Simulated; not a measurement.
# The cost of calculations on B14

B14 has 14 atoms, and is taken here as neutral and with spin multiplicity 3, which need not be its ground state. A run at the PBE-QIDH/def2-TZVP level (434 basis functions) finished in 79 s, on 4 threads of an Arm Neoverse V1, building on an earlier run. Every run below took under five minutes.

Neighbour distances: B–B 1.54 to 1.81 Å. Single points, computed with an electronic-structure code. Settings: def2-TZVP (434 functions); unrestricted; no search from other starts; started from an earlier run. Each run used 4 threads of an Arm Neoverse V1.
- PBE-D4: 21 s; energy −347.19816 hartree
- r²SCAN-D4: 39 s; energy −347.50464 hartree
- HF: 4.1 min; energy −345.24736 hartree
- PBE0-D4: 54 s; energy −347.24090 hartree
- PBE-QIDH (14 frozen orbitals): 79 s; energy −347.12342 hartree

No ratio to PBE-D4 is drawn for r²SCAN-D4, PBE0-D4 or PBE-QIDH, because of a start from an earlier run. ⟨S²⟩ of the unrestricted determinant reaches 2.31, against 2.00 for a pure spin state.

The PBE-QIDH run was launched with `dft run in.yaml --threads 4 --pin off --events-out ev --progress --plain --max-ram 6963MiB`.

Each time is the wall time of a single run on a shared host, where other jobs can slow it. The program was a development build of December 2026, and later builds may differ in speed. Results belong to these settings; their convergence is not shown here.
